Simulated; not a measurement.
C5H4Cl4Ti: results and run times by method

C5H4Cl4Ti has 14 atoms, and is taken here with a charge of −1 and with spin multiplicity 2. A run at the B3LYP-D4/def2-TZVP level (372 basis functions) finished in 2.0 min, on 4 threads of an Intel Xeon at 2.5 GHz, building on an earlier run. Every run below took under five minutes.

Neighbour distances include: Ti–Cl 2.21 Å, Ti–C 2.35 to 2.38 Å, C–Cl 1.71 Å, C–C 1.42 Å. Single points, computed with an electronic-structure code. Settings: def2-TZVP (372 functions); unrestricted; no search from other starts. Each run used 4 threads of an Intel Xeon at 2.5 GHz.

Method    Energy (hartree)  Wall time  Notes
PBE-D4    −2882.43184       55 s       started from an earlier run
B3LYP-D4  −2883.72994       2.0 min    started from an earlier run
PBE0-D4   −2882.61365       2.7 min

No ratio to PBE-D4 is drawn for B3LYP-D4 or PBE0-D4, because of different settings or a start from an earlier run. The highest filled level lies above zero in at least one run, where the extra charge is then held only by the finite basis.

The B3LYP-D4 run was launched with:
    dft run in.yaml --threads 4 --pin off --events-out ev --progress --plain --max-ram 6963MiB

Times are wall-clock times, each measured once on a shared host, where other jobs can slow it. The program was a development build of December 2026, and later builds may differ in speed. Results belong to these settings; their convergence is not shown here.
